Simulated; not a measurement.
# How long does r²SCAN take for CH7B2Si?

CH7B2Si (SMILES B[Si+](B)C) has 11 atoms, and is taken here with a charge of +1 and with spin multiplicity 1. A run at the r²SCAN-D4/def2-SVP level (95 basis functions) took 0.70 s, on 2 threads of an Intel Xeon 6975P-C (Granite Rapids). Every run below took under ten seconds.

Neighbour distances: Si–C 1.91 Å, B–Si 1.95 Å, C–H 1.09 Å, B–H 1.17 Å. Single points, run with an electronic-structure code. Hardware for each run: 2 threads of an Intel Xeon 6975P-C (Granite Rapids).

| Method | Basis | Energy (hartree) | HOMO–LUMO gap (eV) | Wall time | Notes |
| --- | --- | --- | --- | --- | --- |
| r²SCAN-D4 | def2-SVP (95 functions) | −380.88370 | 4.24 | 0.70 s | no search from other starts |
| HF | STO-3G (31 functions) | −375.60913 | – | 0.10 s |  |

No ratio is drawn from the two times, since the runs differ in settings.

The r²SCAN-D4/def2-SVP run was launched with `dft run input.yaml --threads 2 --pin off --max-ram 4350MiB --events-out events.jsonl --progress --plain --runs-dir runs`.

Each time is the wall time of a single run on a shared host, where other jobs can slow it. The program was a development build of December 2026, and later builds may differ in speed. Unless noted, its times include a search for a lower state from other starts. Results belong to these settings; their convergence is not shown here.
